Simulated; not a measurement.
# Timings for MoCoP2: PBE and r²SCAN

The system is a crystal of composition MoCoP2. A relaxation of cell and atoms at the r²SCAN level (8 atoms, 15×15×4 k mesh) finished in 4.3 min, on 1 thread of an Arm Neoverse V1. Every run below took under five minutes.

Starting cell: 8 atoms, space group P6_3/mmc, edges of 3.294, 3.294 and 11.106 Å, angles of 90°, 90° and 120°, 13.05 Å³ per atom. Relaxations of cell and atoms, computed with an electronic-structure code. Settings: no spin polarisation.

| Method | Basis | k mesh | Relaxed volume (Å³/atom) | Gap (eV) | Wall time | Hardware |
| --- | --- | --- | --- | --- | --- | --- |
| PBE | PAW, 420 eV | 12×12×4 | 13.22 | none | 3.8 min | 1 thread, AMD EPYC 7571 |
| r²SCAN | PAW, 500 eV | 15×15×4 | 13.05 | none | 4.3 min | 1 thread, Arm Neoverse V1 |

No cost ratio is given, since the runs differ in hardware and settings.

The r²SCAN run was launched with `dft run input.yaml --threads 1 --pin off --max-ram 2560MiB --backend cpu --events-out ev --progress --plain --runs-dir out`.

Each time is the wall time of a single run on a host shared with other jobs, which makes it rough. The program was a development build of December 2026, and later builds may differ in speed. Results belong to these settings; their convergence is not shown here.
